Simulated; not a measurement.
# Si63P: results and run times by method

The system is a supercell of composition Si63P with a charge of +2 per cell. A run at the HSE06 level (64 atoms, 1×1×1 shifted k mesh) needed 28 s, on one NVIDIA GB300 GPU and 32 threads of an Arm Neoverse V2. Every run below took under a minute.

Cell: 64 atoms, edges of 10.866 Å, angles of 90°, 20.04 Å³ per atom. Single points with forces, populations and analysis of states, run with an electronic-structure code. Settings: a 1×1×1 shifted k mesh; spin-polarised; symmetry off. Hardware for each run: one NVIDIA GB300 GPU and 32 threads of an Arm Neoverse V2.

| Method | Basis | Gap (eV) | Largest force (eV/Å) | Net moment (μB) | Wall time |
| --- | --- | --- | --- | --- | --- |
| r²SCAN | PAW, 500 eV | 0.07 | 0.044 | 0.96 | 6.9 s |
| HSE06 | PAW, 420 eV | – | 0.055 | – | 28 s |

No cost ratio is given, since the runs differ in settings. At one k point in this cell, the results of HSE06 may be off.

The HSE06 run was launched with `dft run in.yaml --threads 32 --pin off --max-ram 171000MiB --runs-dir r --events-out ev --progress --plain --backend cuda --devices 0,`.

Each time is the wall time of a single run on a shared host, where other jobs can slow it. Other jobs may have used the GPU too. The program was a development build of December 2026, and later builds may differ in speed. With spin, its times can include a search for a lower state. Gaps lie between the cell's highest filled and lowest empty level on the k mesh. Results belong to these settings; their convergence is not shown here.
